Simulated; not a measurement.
# C5H4N2O2: results and run times by method

C5H4N2O2 (SMILES O=COc1cnccn1) has 13 atoms, and is taken here as neutral and with spin multiplicity 1. A run at the r²SCAN-D4/def2-SVP level (146 basis functions) needed 2.3 s, on 4 threads of an Arm Neoverse V1. Every run below took under ten seconds.

Neighbour distances: C–O 1.19 to 1.38 Å, C–N 1.32 Å, C–C 1.39 to 1.40 Å, C–H 1.08 to 1.10 Å. Single points, computed with an electronic-structure code. Each run used 4 threads of an Arm Neoverse V1.

| Method | Basis | Energy (hartree) | Wall time | Notes |
| --- | --- | --- | --- | --- |
| r²SCAN-D4 | def2-SVP (146 functions) | −452.29740 | 2.3 s | no search from other starts |
| HF | STO-3G (49 functions) | −444.45437 | 0.22 s |  |

No ratio is drawn from the two times, since the runs differ in settings.

The r²SCAN-D4/def2-SVP run was launched with `dft run input.yaml --threads 4 --pin off --max-ram 7830MiB --events-out events.jsonl --progress --plain --runs-dir runs`.

Times are wall-clock times, each measured once on a shared host, where other jobs can slow it. The times of the program are those of a development build of December 2026. Unless noted, its times include a search for a lower state from other starts. Results belong to these settings; their convergence is not shown here.
